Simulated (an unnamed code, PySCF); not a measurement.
Timings for C4H9NO: CCSD(T) and more

C4H9NO (SMILES CC(=O)N(C)C) has 15 atoms, and is taken here as neutral and with spin multiplicity 1. A run at the CCSD(T)/def2-TZVPP level (312 basis functions) took 13 s in the unnamed code, on one NVIDIA H100 GPU and 2 threads of an AMD EPYC 7R13 (Zen 3).

Neighbour distances: C–O 1.22 Å, C–N 1.36 to 1.44 Å, C–C 1.51 Å, C–H 1.09 to 1.10 Å. Single points, run with the unnamed code. Hardware for each run: one NVIDIA H100 GPU and 2 threads of an AMD EPYC 7R13 (Zen 3).

Method        Basis                       Energy (hartree)  Correlation energy (hartree)  HOMO–LUMO gap (eV)  Dipole (D)  Wall time  Notes
BLYP-D4       def2-TZVPP (312 functions)  −287.85236        –                             5.27                –           6.0 s
revPBE-D4     def2-TZVPP (312 functions)  −287.89119        –                             5.29                –           12 s
B97M-V        def2-TZVPP (312 functions)  −287.91481        –                             6.07                –           15 s
r²SCAN-D4     def2-TZVPP (312 functions)  −287.78124        –                             5.87                3.79        11 s       also forces
CAM-B3LYP-D4  def2-TZVPP (312 functions)  −287.81429        –                             9.92                –           12 s
HSE06-D4      def2-TZVPP (312 functions)  −287.59873        –                             6.98                –           7.0 s
PBE0-D4       def2-TZVPP (312 functions)  −287.61533        –                             7.77                –           11 s
B2PLYP        def2-TZVPP (312 functions)  −287.70192        –                             –                   –           6.5 s      6 frozen orbitals
MP2           def2-QZVPP (612 functions)  −287.35817        −1.20033                      –                   –           14 s       6 frozen orbitals
RPA@PBE       def2-TZVPP (312 functions)  −287.89691        −1.81940                      –                   –           8.5 s      6 frozen orbitals
CCSD(T)       def2-TZVPP (312 functions)  −287.35866        −1.21420                      –                   –           13 s       6 frozen orbitals

No ratio to BLYP-D4/def2-TZVPP is drawn for the higher levels, because of different settings or a GPU on a shared host.

Another geometry was used too. Neighbour distances: C–O 1.22 Å, C–N 1.37 to 1.44 Å, C–C 1.51 Å, C–H 1.09 to 1.11 Å. Single points, run with PySCF 2.14.0 (with in-house routines). Settings: def2-TZVP (240 functions); density fitting. Hardware for each run: 1 thread of an Arm Neoverse V2.

Method       Energy (hartree)  HOMO–LUMO gap (eV)  Dipole (D)
PBE-D3(BJ)   −287.59089        5.26                3.64
TPSS-D3(BJ)  −288.00001        5.51                3.66
HF           −286.13939        13.42               4.02
PBE0-D3(BJ)  −287.61238        7.71                3.76

The CCSD(T)/def2-TZVPP run was launched with:
    dft run in.yaml --threads 2 --pin off --events-out ev --progress --plain --max-ram 32768MiB --backend cuda --devices 0, --max-vram 18GiB

Times are wall-clock times, each measured once on a shared host, where other jobs can slow it. Other jobs may have used the GPU too. The unnamed code was a development build of December 2026, and later builds may differ in speed. Unless noted, its times include a search for a lower state from other starts. The results hold for the settings shown, and need not be converged.
